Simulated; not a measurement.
# How long does PBE0 take for Zr2P2?

Zr2P2 has 4 atoms, and is taken here with a charge of +1 and with spin multiplicity 2. A run at the PBE0-D4/def2-TZVP level (154 basis functions) took 7.0 s, on 4 threads of an Arm Neoverse V2, building on an earlier run.

Neighbour distances: Zr–Zr 2.74 Å, Zr–P 2.41 Å. Single points, computed with an electronic-structure code. Settings: def2-TZVP (154 functions); unrestricted; no search from other starts; core potential; started from an earlier run. Hardware for each run: 4 threads of an Arm Neoverse V2.
- PBE-D4: 4.2 s; energy −776.33735 hartree
- r²SCAN-D4: 12 s; energy −776.59455 hartree
- PBE0-D4: 7.0 s; energy −776.31819 hartree

No ratio to PBE-D4 is drawn for r²SCAN-D4 or PBE0-D4, because of a start from an earlier run.

The PBE0-D4 run was launched with `dft run in.yaml --threads 4 --pin off --events-out ev --progress --plain --max-ram 3916MiB`.

Times are wall-clock times, each measured once on a shared host, where other jobs can slow it. The times of the program are those of a development build of December 2026. Results belong to these settings; their convergence is not shown here.
